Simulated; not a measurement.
# How long does CCSD(T) take for CH7BGaNSi?

CH7BGaNSi (SMILES B[SiH2]N=[CH][GaH2]) has 12 atoms, and is taken here as neutral and with spin multiplicity 1. A run at the CCSD(T)/def2-TZVPP level (281 basis functions) took 4.9 min, on 4 threads of an Arm Neoverse V2. Every run below took under ten minutes.

Neighbour distances include: Ga–C 2.02 Å, Si–N 1.74 Å, B–Si 2.00 Å, C–N 1.28 Å. Single points, computed with an electronic-structure code. Each run used 4 threads of an Arm Neoverse V2.

| Method | Basis | Energy (hartree) | Correlation energy (hartree) | HOMO–LUMO gap (eV) | Dipole (D) | Wall time | Notes |
| --- | --- | --- | --- | --- | --- | --- | --- |
| LDA | def2-TZVPP (281 functions) | −2330.90873 | – | 1.23 | – | 2.0 s |  |
| revPBE-D4 | def2-TZVPP (281 functions) | −2336.03204 | – | 1.42 | – | 3.4 s |  |
| B97M-V | def2-TZVPP (281 functions) | −2335.80624 | – | 1.84 | – | 13 s |  |
| r²SCAN-D4 | def2-TZVPP (281 functions) | −2336.12974 | – | 1.86 | 0.89 | 6.5 s | also forces |
| CAM-B3LYP-D4 | def2-TZVPP (281 functions) | −2336.30616 | – | 5.99 | – | 5.0 s |  |
| HSE06-D4 | def2-TZVPP (281 functions) | −2335.70227 | – | 2.74 | – | 4.7 s |  |
| PBE0-D4 | def2-TZVPP (281 functions) | −2335.71752 | – | 3.52 | – | 4.2 s |  |
| B2PLYP | def2-TZVPP (281 functions) | −2335.64441 | – | – | – | 8.0 s | 17 frozen orbitals |
| MP2 | def2-QZVPP (540 functions) | −2334.39684 | −1.09773 | – | – | 33 s | 17 frozen orbitals |
| RPA@PBE | def2-TZVPP (281 functions) | −2334.55148 | −1.39374 | – | – | 8.0 s | 17 frozen orbitals |
| CCSD(T) | def2-TZVPP (281 functions) | −2334.14031 | −0.89636 | – | – | 4.9 min | 17 frozen orbitals |

On like hardware and at like settings, B2PLYP/def2-TZVPP took about 4.0 times as long as LDA/def2-TZVPP, RPA@PBE/def2-TZVPP about 4.0 times and CCSD(T)/def2-TZVPP about 150 times. No ratio to LDA/def2-TZVPP is drawn for r²SCAN-D4/def2-TZVPP or MP2/def2-QZVPP, since the runs differ in settings.

The CCSD(T)/def2-TZVPP run was launched with `dft run in.yaml --threads 4 --pin off --events-out ev --progress --plain --max-ram 10444MiB`.

Times are wall-clock times, each measured once on a host shared with other jobs, which makes it rough. The times of the program are those of a development build of December 2026. Unless noted, its times include a search for a lower state from other starts. Results belong to these settings; their convergence is not shown here.
